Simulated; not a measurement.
# How long does B3LYP take for C24H8ClCrN16?

C24H8ClCrN16 has 50 atoms, and is taken here with a charge of −1 and with spin multiplicity 3, which need not be its ground state. A run at the B3LYP-D4/def2-SVP level (649 basis functions) needed 13 s, on one NVIDIA H100 GPU and 2 threads of an AMD EPYC 7R13 (Zen 3), building on an earlier run. Every run below took under a minute.

Neighbour distances include: Cr–Cl 2.19 Å, Cr–N 1.99 Å, C–N 1.32 to 1.38 Å, C–C 1.41 to 1.46 Å. Single points, run with an electronic-structure code. Settings: def2-SVP (649 functions); unrestricted; no search from other starts; density fitting. Hardware for each run: one NVIDIA H100 GPU and 2 threads of an AMD EPYC 7R13 (Zen 3).

| Method | Energy (hartree) | Wall time | Notes |
| --- | --- | --- | --- |
| PBE-D4 | −3296.45848 | 12 s | started from an earlier run |
| r²SCAN-D4 | −3297.82392 | 16 s | started from an earlier run |
| HF | −3286.06820 | 10 s | started from an earlier run |
| B3LYP-D4 | −3298.92716 | 13 s | started from an earlier run |
| PBE0-D4 | −3296.48765 | 29 s |  |
| r²SCANh-D4 | −3297.68768 | 19 s | started from an earlier run |

No ratio to PBE-D4 is drawn for the higher levels, because of different settings or a start from an earlier run. ⟨S²⟩ of the unrestricted determinant reaches 6.58, against 2.00 for a pure spin state.

The B3LYP-D4 run was launched with `dft run in.yaml --threads 2 --pin off --events-out ev --progress --plain --max-ram 22528MiB --backend cuda --devices 0, --max-vram 18GiB`.

Times are wall-clock times, each measured once on a host shared with other jobs, which makes it rough. Other jobs may have used the GPU too. The program was a development build of December 2026, and later builds may differ in speed. Results belong to these settings; their convergence is not shown here.
